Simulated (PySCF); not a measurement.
# How long does ωB97X take for Hg6?

Hg6 has 6 atoms, and is taken here with a charge of +2 and with spin multiplicity 3, which need not be its ground state. A run at the ωB97X level (192 basis functions) finished in 92 s in PySCF, on 4 threads of an Intel Xeon at 2.5 GHz (Skylake/Cascade Lake), building on an earlier run. Every run below took under five minutes.

No bond of normal length joins its 6 pieces, which come within 3.55 Å. Single points with forces, computed with PySCF 2.14.0. Settings: Hg def2-SVP with ECP60 (192 functions); unrestricted; density fitting; started from an earlier run. Hardware for each run: 4 threads of an Intel Xeon at 2.5 GHz (Skylake/Cascade Lake).
- BP86: 43 s; energy −921.22834 hartree
- PBE: 39 s; energy −920.59696 hartree
- TPSS: 55 s; energy −920.13132 hartree
- ωB97X: 92 s; energy −920.52445 hartree

No ratio to PBE is drawn for TPSS or ωB97X, because of a start from an earlier run.

The ωB97X run was launched with `OMP_NUM_THREADS=4 python run.py`.

Times are wall-clock times, each measured once on a shared host, where other jobs can slow it. The results hold for the settings shown, and need not be converged.
